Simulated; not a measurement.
# The cost of calculations on CH4BrSi

CH4BrSi (SMILES C[SiH]Br) has 7 atoms, and is taken here as neutral and with spin multiplicity 2. A run at the CCSD(T)/def2-SVP level (84 basis functions) needed 11 s, on 2 threads of an Arm Neoverse V1. Every run below took under a minute.

Neighbour distances: Si–Br 2.24 Å, Si–C 1.88 Å, Si–H 1.50 Å, C–H 1.10 Å. Single points, computed with an electronic-structure code. Settings: unrestricted. Hardware for each run: 2 threads of an Arm Neoverse V1.

| Method | Basis | Energy (hartree) | Correlation energy (hartree) | Dipole (D) | Wall time | Notes |
| --- | --- | --- | --- | --- | --- | --- |
| PBE0 | def2-TZVPD (173 functions) | −2903.72358 | – | 1.95 | 8.1 s | also forces |
| MP2 | def2-TZVPP (177 functions) | −2902.14790 | −0.55511 | – | 4.5 s | 15 frozen orbitals |
| CCSD(T) | def2-SVP (84 functions) | −2901.62907 | −0.50054 | – | 11 s | 15 frozen orbitals |

No ratio to PBE0/def2-TZVPD is drawn for MP2/def2-TZVPP or CCSD(T)/def2-SVP, since the runs differ in settings.

Another geometry was used too. Neighbour distances: Si–Br 2.25 Å, Si–C 1.89 Å, Si–H 1.46 Å, C–H 1.09 Å. Single point, computed with an electronic-structure code. Settings: def2-SVP (84 functions); unrestricted; no search from other starts. r²SCAN-D4 took 2.4 s on 2 threads of an Arm Neoverse V1. Result: energy −2903.67508 hartree.

The CCSD(T)/def2-SVP run was launched with `dft run input.yaml --threads 2 --pin off --max-ram 4350MiB --events-out events.jsonl --progress --plain --runs-dir runs`.

Times are wall-clock times, each measured once on a shared host, where other jobs can slow it. The times of the program are those of a development build of December 2026. Unless noted, its times include a search for a lower state from other starts. Results belong to these settings; their convergence is not shown here.
